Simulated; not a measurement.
Timings for Al2H3F: PBE, CCSD(T) and more

Al2H3F has 6 atoms, and is taken here with a charge of +1 and with spin multiplicity 2. A run at the CCSD(T)/def2-TZVPP level (157 basis functions) finished in 42 s, on 2 threads of an Intel Xeon Platinum 8375C (Ice Lake). Every run below took under a minute.

Neighbour distances: Al–Al 2.61 Å, Al–F 1.66 Å, Al–H 1.59 Å. Single points, computed with an electronic-structure code. Settings: unrestricted. Each run used 2 threads of an Intel Xeon Platinum 8375C (Ice Lake).

Method     Basis                       Energy (hartree)  Correlation energy (hartree)  Wall time  Notes
PBE-D4     def2-TZVPP (157 functions)  −585.89534        –                             4.0 s
r²SCAN-D4  def2-TZVPP (157 functions)  −586.16739        –                             10 s
B3LYP-D4   def2-TZVPP (157 functions)  −586.31950        –                             6.5 s
PBE0-D4    def2-TZVPP (157 functions)  −585.93575        –                             6.5 s
ωB97M-V    def2-TZVPP (157 functions)  −586.18910        –                             13 s
B2PLYP     def2-TZVPP (157 functions)  −585.97485        –                             9.0 s      11 frozen orbitals
MP2        def2-QZVPP (287 functions)  −585.24590        −0.41631                      22 s       11 frozen orbitals
CCSD(T)    def2-TZVPP (157 functions)  −585.23235        −0.42279                      42 s       11 frozen orbitals

No ratio to PBE-D4/def2-TZVPP is drawn for the higher levels, because of different settings or searches for a lower state.

The CCSD(T)/def2-TZVPP run was launched with:
    dft run in.yaml --threads 2 --pin off --events-out ev --progress --plain --max-ram 4352MiB

Each time is the wall time of a single run on a host shared with other jobs, which makes it rough. The times of the program are those of a development build of December 2026. Unless noted, its times include a search for a lower state from other starts. The results hold for the settings shown, and need not be converged.
